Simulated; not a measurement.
# CH4ClO2Si at 8 levels of theory: results, times and hardware

CH4ClO2Si (SMILES CO[Si](O)Cl) has 9 atoms, and is taken here as neutral and with spin multiplicity 2. A run at the CCSD(T)/def2-TZVPP level (233 basis functions) finished in 6.0 s, on one NVIDIA H100 GPU and 2 threads of an AMD EPYC 7R13 (Zen 3).

Neighbour distances include: Si–Cl 2.07 Å, Si–O 1.63 Å, C–O 1.41 Å, O–H 0.96 Å. Single points, computed with an electronic-structure code. Settings: unrestricted.

| Method | Basis | Energy (hartree) | Correlation energy (hartree) | Dipole (D) | Wall time | Hardware | Notes |
| --- | --- | --- | --- | --- | --- | --- | --- |
| PBE-D4 | def2-TZVPP (233 functions) | −940.30994 | – | 2.34 | 5.5 s | 2 threads, AMD EPYC 7R13 (Zen 3) | also forces |
| r²SCAN-D4 | def2-TZVPP (233 functions) | −940.70592 | – | 2.39 | 11 s | 2 threads, AMD EPYC 7R13 (Zen 3) | also forces |
| B3LYP-D4 | def2-TZVPP (233 functions) | −940.90212 | – | 2.38 | 9.5 s | 2 threads, AMD EPYC 7R13 (Zen 3) | also forces |
| PBE0-D4 | def2-TZVPP (233 functions) | −940.37817 | – | – | 8.0 s | 2 threads, AMD EPYC 7R13 (Zen 3) |  |
| ωB97M-V | def2-TZVPP (233 functions) | −940.74553 | – | 2.37 | 22 s | 2 threads, AMD EPYC 7R13 (Zen 3) | also forces |
| B2PLYP | def2-TZVPP (233 functions) | −940.47233 | – | – | 11 s | 2 threads, AMD EPYC 7R13 (Zen 3) | 13 frozen orbitals |
| MP2 | def2-QZVPP (431 functions) | −939.61309 | −1.00890 | – | 9.5 s | 1 × NVIDIA H100 + 2 threads, AMD EPYC 7R13 (Zen 3) | 13 frozen orbitals |
| CCSD(T) | def2-TZVPP (233 functions) | −939.57594 | −1.00356 | – | 6.0 s | 1 × NVIDIA H100 + 2 threads, AMD EPYC 7R13 (Zen 3) | 13 frozen orbitals |

No ratio to PBE-D4/def2-TZVPP is drawn for the higher levels, because of different hardware or settings or searches for a lower state.

Neighbour distances at the start include: Si–Cl 2.11 Å, Si–O 1.67 to 1.68 Å, C–O 1.42 Å, O–H 0.98 Å. Geometry optimisation, run with an electronic-structure code. Settings: def2-TZVP (191 functions); unrestricted. PBE0-D4 took 43 s on one NVIDIA H100 GPU and 2 threads of an AMD EPYC 7R13 (Zen 3). Result: energy −940.37540 hartree, dipole 2.42 D.

The CCSD(T)/def2-TZVPP run was launched with `dft run in.yaml --threads 2 --pin off --events-out ev --progress --plain --max-ram 32768MiB --backend cuda --devices 0, --max-vram 18GiB`.

Each time is the wall time of a single run on a shared host, where other jobs can slow it. Other jobs may have used the GPU too. The times of the program are those of a development build of December 2026. Unless noted, its times include a search for a lower state from other starts. The results hold for the settings shown, and need not be converged.
